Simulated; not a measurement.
# MgBSi63: results and run times by method

The system is a supercell of composition MgBSi63 with a charge of +2 per cell. A run at the HSE06 level (65 atoms, 1×1×1 shifted k mesh) finished in 21 s, on one NVIDIA GB200 GPU and 8 threads of an Arm Neoverse V2. Every run below took under a minute.

Cell: 65 atoms, edges of 10.866 Å, angles of 90°, 19.74 Å³ per atom. Single points with forces, populations and analysis of states, computed with an electronic-structure code. Settings: a 1×1×1 shifted k mesh; spin-polarised; symmetry off. Hardware for each run: one NVIDIA GB200 GPU and 8 threads of an Arm Neoverse V2.

| Method | Basis | Gap (eV) | Largest force (eV/Å) | Net moment (μB) | Wall time |
| --- | --- | --- | --- | --- | --- |
| r²SCAN | PAW, 500 eV | 0.08 | 0.120 | 0.97 | 4.9 s |
| HSE06 | PAW, 420 eV | – | 0.085 | – | 21 s |

No cost ratio is given, since the runs differ in settings. At one k point in this cell, the results of HSE06 may be off.

The HSE06 run was launched with `dft run in.yaml --threads 8 --pin off --max-ram 118750MiB --runs-dir r --events-out ev --progress --plain --backend cuda --devices 0, --max-vram 170GiB`.

Each time is the wall time of a single run on a host shared with other jobs, which makes it rough. Other jobs may have used the GPU too. The program was a development build of December 2026, and later builds may differ in speed. With spin, its times can include a search for a lower state. Gaps lie between the cell's highest filled and lowest empty level on the k mesh. Results belong to these settings; their convergence is not shown here.
